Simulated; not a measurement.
Timings for Ga2NH3ClF: HF and r²SCAN

Ga2NH3ClF (SMILES [NH2][GaH-]([F])[Ga+][Cl]) has 8 atoms, and is taken here as neutral and with spin multiplicity 1. A run at the r²SCAN-D4/def2-SVP level (125 basis functions) took 1.4 s, on 2 threads of an Intel Xeon 6975P-C (Granite Rapids). Every run below took under ten seconds.

Neighbour distances include: Ga–Ga 2.71 Å, Ga–Cl 2.13 Å, Ga–F 1.75 Å, Ga–N 1.86 Å. Single points, run with an electronic-structure code. Hardware for each run: 2 threads of an Intel Xeon 6975P-C (Granite Rapids).

Method     Basis                     Energy (hartree)  HOMO–LUMO gap (eV)  Wall time  Notes
r²SCAN-D4  def2-SVP (125 functions)  −4465.56003       3.56                1.4 s      no search from other starts
HF         STO-3G (58 functions)     −4409.92609       –                   0.44 s

No cost ratio is given, since the runs differ in settings.

The r²SCAN-D4/def2-SVP run was launched with:
    dft run input.yaml --threads 2 --pin off --max-ram 4350MiB --events-out events.jsonl --progress --plain --runs-dir runs

Each time is the wall time of a single run on a shared host, where other jobs can slow it. The program was a development build of December 2026, and later builds may differ in speed. Unless noted, its times include a search for a lower state from other starts. The results hold for the settings shown, and need not be converged.
